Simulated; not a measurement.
# What HF and r²SCAN cost for SnSi2H6

SnSi2H6 (SMILES [SiH3][SiH]=[SnH2]) has 9 atoms, and is taken here as neutral and with spin multiplicity 1. A run at the r²SCAN-D4/def2-SVP level (92 basis functions) finished in 2.5 s, on 2 threads of an Intel Xeon Platinum 8259CL (Cascade Lake). Every run below took under ten seconds.

Neighbour distances: Sn–Si 2.58 Å, Si–Si 2.34 Å, Sn–H 1.83 to 1.87 Å, Si–H 1.47 to 1.49 Å. Single points, computed with an electronic-structure code. Each run used 2 threads of an Intel Xeon Platinum 8259CL (Cascade Lake).
- r²SCAN-D4 (def2-SVP, 92 functions; no search from other starts; core potential): 2.5 s; energy −796.64422 hartree, HOMO–LUMO gap 1.73 eV
- HF (STO-3G, 51 functions): 1.1 s; energy −6537.87163 hartree

No cost ratio is given, since the runs differ in settings.

The r²SCAN-D4/def2-SVP run was launched with `dft run input.yaml --threads 2 --pin off --max-ram 4350MiB --events-out events.jsonl --progress --plain --runs-dir runs`.

Times are wall-clock times, each measured once on a host shared with other jobs, which makes it rough. The times of the program are those of a development build of December 2026. Unless noted, its times include a search for a lower state from other starts. The results hold for the settings shown, and need not be converged.
